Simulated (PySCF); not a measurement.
# How long does PBE0 take for C5H10FN?

C5H10FN (SMILES C=NC(C)(C)CF) has 17 atoms, and is taken here as neutral and with spin multiplicity 1. A TDDFT calculation at the PBE0/def2-SVPD level (223 basis functions) needed 84 s in PySCF, on 1 thread of an AMD EPYC. Every run below took under five minutes.

Neighbour distances: C–F 1.37 Å, C–N 1.25 to 1.45 Å, C–C 1.53 to 1.54 Å, C–H 1.08 to 1.09 Å. TDDFT calculation with polarisability, run with PySCF 2.14.0 (with in-house routines). Settings: def2-SVPD (223 functions); density fitting. PBE0 (6 singlets and 2 triplets) took 84 s on 1 thread of an AMD EPYC. Result: lowest singlet excitation 4.82 eV, HOMO–LUMO gap 6.85 eV.

Neighbour distances: C–F 1.37 Å, C–N 1.25 to 1.45 Å, C–C 1.53 to 1.54 Å, C–H 1.08 to 1.09 Å. NMR calculation, run with PySCF 2.14.0 (with in-house routines). Settings: 6-31G* (118 functions); density fitting. KT2 took 29 s on 1 thread of an Arm Neoverse N1. Result: mean C shielding 130.4 ppm, mean H shielding 29.25 ppm, HOMO–LUMO gap 4.65 eV.

Times are wall-clock times, each measured once on a shared host, where other jobs can slow it. The results hold for the settings shown, and need not be converged.
